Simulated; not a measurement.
# How long does CCSD(T) take for C2H3Ca?

C2H3Ca (SMILES C=[C][CaH]) has 6 atoms, and is taken here as neutral and with spin multiplicity 2. A run at the CCSD(T)/def2-TZVP level (116 basis functions) finished in 1.7 min, on 1 thread of an Intel Xeon at 2.5 GHz (Skylake/Cascade Lake).

Neighbour distances: Ca–C 2.31 Å, C–C 1.32 Å, Ca–H 2.04 Å, C–H 1.10 Å. Single points, computed with an electronic-structure code. Settings: unrestricted. Hardware for each run: 1 thread of an Intel Xeon at 2.5 GHz (Skylake/Cascade Lake).

| Method | Basis | Energy (hartree) | Correlation energy (hartree) | Dipole (D) | Wall time | Notes |
| --- | --- | --- | --- | --- | --- | --- |
| PBE0 | def2-TZVPD (137 functions) | −755.22885 | – | 3.32 | 13 s | also forces |
| CCSD(T) | def2-TZVP (116 functions) | −754.72563 | −0.55646 | – | 1.7 min | 7 frozen orbitals |

No cost ratio is given, since the runs differ in settings. ⟨S²⟩ of the unrestricted determinant reaches 0.91, against 0.75 for a pure spin state.

The CCSD(T)/def2-TZVP run was launched with `dft run input.yaml --threads 1 --pin off --max-ram 2610MiB --events-out events.jsonl --progress --plain --runs-dir runs`.

Times are wall-clock times, each measured once on a host shared with other jobs, which makes it rough. The times of the program are those of a development build of December 2026. Unless noted, its times include a search for a lower state from other starts. Results belong to these settings; their convergence is not shown here.
